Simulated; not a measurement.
# Timings for CH3BrGe: HF and r²SCAN

CH3BrGe has 6 atoms, and is taken here as neutral and with spin multiplicity 1. A run at the r²SCAN-D4/def2-SVP level (93 basis functions) needed 2.9 s, on 1 thread of an Arm Neoverse V1. Every run below took under ten seconds.

Neighbour distances: Ge–Br 2.65 Å, C–Br 2.01 Å, Ge–C 1.81 Å, C–H 1.08 Å. No bond of normal length joins CHBrGe, H and H, which come within 0.80 Å. Single points, computed with an electronic-structure code. Hardware for each run: 1 thread of an Arm Neoverse V1.
- r²SCAN-D4 (def2-SVP, 93 functions; no search from other starts): 2.9 s; energy −4690.31697 hartree
- HF (STO-3G, 44 functions): 0.38 s; energy −4635.40020 hartree

No ratio is drawn from the two times, since the runs differ in settings.

The r²SCAN-D4/def2-SVP run was launched with `dft run input.yaml --threads 1 --pin off --max-ram 2610MiB --events-out events.jsonl --progress --plain --runs-dir runs`.

Times are wall-clock times, each measured once on a host shared with other jobs, which makes it rough. The program was a development build of December 2026, and later builds may differ in speed. Unless noted, its times include a search for a lower state from other starts. The results hold for the settings shown, and need not be converged.
